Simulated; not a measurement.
# What HF and r²SCAN cost for SnNH2F

SnNH2F has 5 atoms, and is taken here as neutral and with spin multiplicity 1. A run at the r²SCAN-D4/def2-SVP level (64 basis functions) finished in 0.81 s, on 1 thread of an Intel Xeon 6975P-C (Granite Rapids). Every run below took under ten seconds.

Neighbour distances: Sn–N 1.84 Å, F–H 0.97 Å, N–H 1.01 Å. No bond of normal length joins HF and SnNH, which come within 1.68 Å. Single points, computed with an electronic-structure code. Each run used 1 thread of an Intel Xeon 6975P-C (Granite Rapids).
- r²SCAN-D4 (def2-SVP, 64 functions; no search from other starts; core potential): 0.81 s; energy −369.94753 hartree, HOMO–LUMO gap 3.77 eV
- HF (STO-3G, 39 functions): 0.46 s; energy −6116.11093 hartree

No ratio is drawn from the two times, since the runs differ in settings.

The r²SCAN-D4/def2-SVP run was launched with `dft run input.yaml --threads 1 --pin off --max-ram 2610MiB --events-out events.jsonl --progress --plain --runs-dir runs`.

Each time is the wall time of a single run on a shared host, where other jobs can slow it. The program was a development build of December 2026, and later builds may differ in speed. Unless noted, its times include a search for a lower state from other starts. The results hold for the settings shown, and need not be converged.
